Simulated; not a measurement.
# What PBE and r²SCAN cost for La2Hf6O15

The system is a periodic cell of composition La2Hf6O15. A relaxation of cell and atoms at the r²SCAN level (23 atoms, 2×4×4 k mesh) finished in 26 min, on 8 threads of an Intel Xeon at 2.5 GHz (Skylake/Cascade Lake).

Starting cell: 23 atoms, space group P1, edges of 10.188, 5.151 and 5.276 Å, angles of 90°, 99.6° and 90°, 11.87 Å³ per atom. Relaxations of cell and atoms, run with an electronic-structure code. Settings: a 2×4×4 k mesh; no spin polarisation.
- PBE (plane waves to 420 eV with PAW (an earlier set)): 5.5 min on 10 threads of an Intel Xeon at 2.6 GHz (Ice Lake); relaxed volume 13.57 Å³/atom, gap 3.47 eV
- PBEsol (plane waves to 420 eV with PAW (an earlier set)): 10 min on 10 threads of an Intel Xeon at 2.6 GHz (Ice Lake); relaxed volume 12.56 Å³/atom, gap 2.94 eV
- r²SCAN (plane waves to 500 eV with PAW (an earlier set)): 26 min on 8 threads of an Intel Xeon at 2.5 GHz (Skylake/Cascade Lake); relaxed volume 12.67 Å³/atom, gap 4.50 eV

No ratio to PBE is drawn for r²SCAN, since the runs differ in hardware and settings.

The r²SCAN run was launched with `dft run input.yaml --threads 8 --pin off --max-ram 24576MiB --backend cpu --events-out ev --progress --plain --runs-dir out`.

Times are wall-clock times, each measured once on a shared host, where other jobs can slow it. The program was a development build of December 2026, and later builds may differ in speed. Gaps are read on the k mesh, which can miss the band edges. The results hold for the settings shown, and need not be converged.
